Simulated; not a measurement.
# GaAlSiH4O at 2 levels of theory: results, times and hardware

GaAlSiH4O has 8 atoms, and is taken here as neutral and with spin multiplicity 1. A run at the r²SCAN-D4/def2-SVP level (102 basis functions) finished in 1.1 s, on 2 threads of an Intel Xeon 6975P-C (Granite Rapids).

Neighbour distances include: Ga–O 1.92 Å, Al–Si 2.55 Å, Si–O 1.65 Å, Al–O 1.92 Å. Single points, run with an electronic-structure code. Hardware for each run: 2 threads of an Intel Xeon 6975P-C (Granite Rapids).

| Method | Basis | Energy (hartree) | HOMO–LUMO gap (eV) | Wall time | Notes |
| --- | --- | --- | --- | --- | --- |
| r²SCAN-D4 | def2-SVP (102 functions) | −2533.83144 | 2.26 | 1.1 s | no search from other starts |
| HF | STO-3G (45 functions) | −2501.59820 | – | 0.58 s |  |

No cost ratio is given, since the runs differ in settings.

The r²SCAN-D4/def2-SVP run was launched with `dft run input.yaml --threads 2 --pin off --max-ram 4350MiB --events-out events.jsonl --progress --plain --runs-dir runs`.

Each time is the wall time of a single run on a host shared with other jobs, which makes it rough. The times of the program are those of a development build of December 2026. Unless noted, its times include a search for a lower state from other starts. The results hold for the settings shown, and need not be converged.
